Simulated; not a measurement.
# The cost of calculations on BSiHOCl

BSiHOCl (SMILES [Si]=[O+]BCl) has 5 atoms, and is taken here with a charge of +1 and with spin multiplicity 1. A run at the CCSD(T)/def2-TZVPP level (160 basis functions) needed 14 s, on 1 thread of an Intel Xeon 6975P-C (Granite Rapids).

Neighbour distances: B–Cl 1.70 Å, Si–O 1.57 Å, B–O 1.42 Å, B–H 1.20 Å. Single points, run with an electronic-structure code. Hardware for each run: 1 thread of an Intel Xeon 6975P-C (Granite Rapids).
- PBE0 (def2-TZVPD, 175 functions; also forces): 3.6 s; energy −849.83744 hartree, HOMO–LUMO gap 4.98 eV
- CCSD(T) (def2-TZVPP, 160 functions; 12 frozen orbitals): 14 s; energy −849.10405 hartree, correlation energy −0.64028 hartree

No ratio is drawn from the two times, since the runs differ in settings.

Another geometry was used too. Neighbour distances: B–Cl 1.66 Å, Si–O 1.54 Å, B–O 1.40 Å, B–H 1.17 Å. Single point, computed with an electronic-structure code. Settings: def2-SVP (69 functions); no search from other starts. r²SCAN-D4 took 0.87 s on 1 thread of an Intel Xeon 6975P-C (Granite Rapids). Result: energy −849.73240 hartree, HOMO–LUMO gap 3.41 eV.

The CCSD(T)/def2-TZVPP run was launched with `dft run input.yaml --threads 1 --pin off --max-ram 2610MiB --events-out events.jsonl --progress --plain --runs-dir runs`.

Times are wall-clock times, each measured once on a shared host, where other jobs can slow it. The program was a development build of December 2026, and later builds may differ in speed. Unless noted, its times include a search for a lower state from other starts. The results hold for the settings shown, and need not be converged.
